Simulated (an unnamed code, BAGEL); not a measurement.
# Timings for C2H4FGa: HF and r²SCAN50

C2H4FGa has 8 atoms, and is taken here with a charge of +1 and with spin multiplicity 2. A run at the r²SCAN50/6-31G* level (82 basis functions) took 10 s in the unnamed code, on 2 threads of an Arm Neoverse V2. Every run below took under a minute.

Neighbour distances include: Ga–C 2.00 Å, C–F 1.40 Å, C–C 1.32 Å, Ga–H 1.56 to 1.58 Å. Single point, run with BAGEL 1.2.2. Settings: def2-SVP (94 functions); restricted open-shell; density fitting with qzvpp-jkfit. HF took 23 s on 1 thread of an AMD EPYC 7571. Result: energy −2099.89710 hartree.

Another geometry was used too. Neighbour distances include: Ga–C 2.19 Å, C–F 1.26 Å, C–C 1.24 Å, Ga–H 1.47 to 1.61 Å. The geometry need not be a minimum. Single point with forces, run with the unnamed code. Settings: 6-31G* (82 functions); unrestricted. r²SCAN50 took 10 s on 2 threads of an Arm Neoverse V2. Result: energy −2102.36665 hartree.

The r²SCAN50/6-31G* run was launched with `dft run in.yaml --threads 2 --pin off --events-out ev --progress --plain --max-ram 4352MiB`.

Times are wall-clock times, each measured once on a host shared with other jobs, which makes it rough. The times of the unnamed code are those of a development build of December 2026. Unless noted, its times include a search for a lower state from other starts. The results hold for the settings shown, and need not be converged.
